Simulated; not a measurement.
WF: results and run times by method

WF has 2 atoms, and is taken here with a charge of +1 and with spin multiplicity 7, which need not be its ground state. A run at the CCSD(T)/def2-QZVPP level (138 basis functions) needed 9.0 s, on one NVIDIA H100 GPU and 2 threads of an AMD EPYC 7R13 (Zen 3). Every run below took under a minute.

Neighbour distances: W–F 1.79 Å. Single points, computed with an electronic-structure code. Settings: unrestricted; core potential.

Method    Basis                       Energy (hartree)  Correlation energy (hartree)  Wall time  Hardware                                            Notes
PBE       def2-SVP (46 functions)     −166.15626        –                             3.0 s      1 thread, Arm Neoverse V2
r²SCAN    def2-SVP (46 functions)     −166.22952        –                             5.0 s      1 thread, Arm Neoverse V2
HF        def2-SVP (46 functions)     −165.29777        –                             0.51 s     1 thread, Arm Neoverse V2
B3LYP     def2-SVP (46 functions)     −166.23843        –                             1.7 s      1 thread, Arm Neoverse V2
PBE0      def2-SVP (46 functions)     −166.12941        –                             2.0 s      1 thread, Arm Neoverse V2
ωB97M-V   def2-SVP (46 functions)     −166.10904        –                             9.5 s      1 thread, Arm Neoverse V2
B2PLYP    def2-SVP (46 functions)     −165.94885        –                             2.7 s      1 thread, Arm Neoverse V2                           5 frozen orbitals
RPA@PBE   def2-SVP (46 functions)     −165.62114        −0.34225                      5.0 s      1 thread, Arm Neoverse V2                           5 frozen orbitals
CCSD(T)   def2-SVP (46 functions)     −165.50146        −0.20369                      4.4 s      1 thread, Arm Neoverse V2                           5 frozen orbitals
CCSD(T)   def2-QZVPP (138 functions)  −165.75754        −0.31145                      9.0 s      1 × NVIDIA H100 + 2 threads, AMD EPYC 7R13 (Zen 3)  5 frozen orbitals
CCSDT(Q)  def2-SVP (46 functions)     −165.50186        −0.20409                      34 s       1 thread, Arm Neoverse V2                           5 frozen orbitals

No ratio to PBE/def2-SVP is drawn for the higher levels, because of different hardware or settings or searches for a lower state. CCSDT(Q)/def2-SVP lies 0.40 millihartree below CCSD(T)/def2-SVP.

The CCSD(T)/def2-QZVPP run was launched with:
    dft run in.yaml --threads 2 --pin off --events-out ev --progress --plain --max-ram 24576MiB --backend cuda --devices 0, --max-vram 18GiB

Times are wall-clock times, each measured once on a host shared with other jobs, which makes it rough. Other jobs may have used the GPU too. The times of the program are those of a development build of December 2026. Unless noted, its times include a search for a lower state from other starts. Results belong to these settings; their convergence is not shown here.
